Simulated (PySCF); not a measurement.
# Timings for C2H4F2S: PBE, B3LYP and more

C2H4F2S (SMILES FC(F)CS) has 9 atoms, and is taken here as neutral and with spin multiplicity 1. An NMR calculation at the B3LYP/pcSseg-2 level (243 basis functions) took 19 s in PySCF, on 1 thread of an Arm Neoverse V1. Every run below took under a minute.

Neighbour distances include: C–S 1.81 Å, C–F 1.34 to 1.35 Å, C–C 1.51 Å, S–H 1.35 Å. NMR calculations, run with PySCF 2.14.0 (with in-house routines). Settings: pcSseg-2 (243 functions); density fitting. Each run used 1 thread of an Arm Neoverse V1.

| Method | Mean C shielding (ppm) | Mean H shielding (ppm) | HOMO–LUMO gap (eV) | Wall time |
| --- | --- | --- | --- | --- |
| KT2 | 104.9 | 27.76 | 5.27 | 30 s |
| PBE | 99.3 | 27.76 | 5.24 | 28 s |
| B3LYP | 100.7 | 28.06 | 6.85 | 19 s |
| PBE0 | 107.4 | 27.94 | 7.38 | 19 s |
| mPW1PW91 | 106.6 | 28.00 | 7.39 | 19 s |

At the same numerical settings on the same kind of machine, PBE0 took about 0.66 times as long as PBE. A ratio under one can come from fewer iterations or a quieter host.

Times are wall-clock times, each measured once on a shared host, where other jobs can slow it. The results hold for the settings shown, and need not be converged.
